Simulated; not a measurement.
# How long does CCSD(T) take for C3H7FN2Si2?

C3H7FN2Si2 (SMILES N#CC1[SiH2]N[SiH2]C1F) has 15 atoms, and is taken here as neutral and with spin multiplicity 1. A run at the CCSD(T)/def2-SVP level (155 basis functions) needed 41 s, on 4 threads of an Arm Neoverse V1. Every run below took under a minute.

Neighbour distances include: Si–N 1.75 to 1.76 Å, Si–C 1.93 to 1.94 Å, C–F 1.40 Å, C–N 1.17 Å. Single points, computed with an electronic-structure code. Each one ran with 4 threads of an Arm Neoverse V1.
- MP2 (def2-TZVPP, 368 functions; 16 frozen orbitals): 13 s; energy −905.43614 hartree, correlation energy −1.36223 hartree
- CCSD(T) (def2-SVP, 155 functions; 16 frozen orbitals): 41 s; energy −904.66798 hartree, correlation energy −1.18795 hartree

No cost ratio is given, since the runs differ in settings.

Another geometry was used too. Neighbour distances include: Si–N 1.73 to 1.74 Å, Si–C 1.92 Å, C–F 1.39 Å, C–N 1.14 Å. Single point, run with an electronic-structure code. Settings: def2-SVP (155 functions); no search from other starts. r²SCAN-D4 took 2.4 s on 4 threads of an Arm Neoverse V1. Result: energy −906.22930 hartree.

The CCSD(T)/def2-SVP run was launched with `dft run input.yaml --threads 4 --pin off --max-ram 7830MiB --events-out events.jsonl --progress --plain --runs-dir runs`.

Times are wall-clock times, each measured once on a host shared with other jobs, which makes it rough. The times of the program are those of a development build of December 2026. Unless noted, its times include a search for a lower state from other starts. Results belong to these settings; their convergence is not shown here.
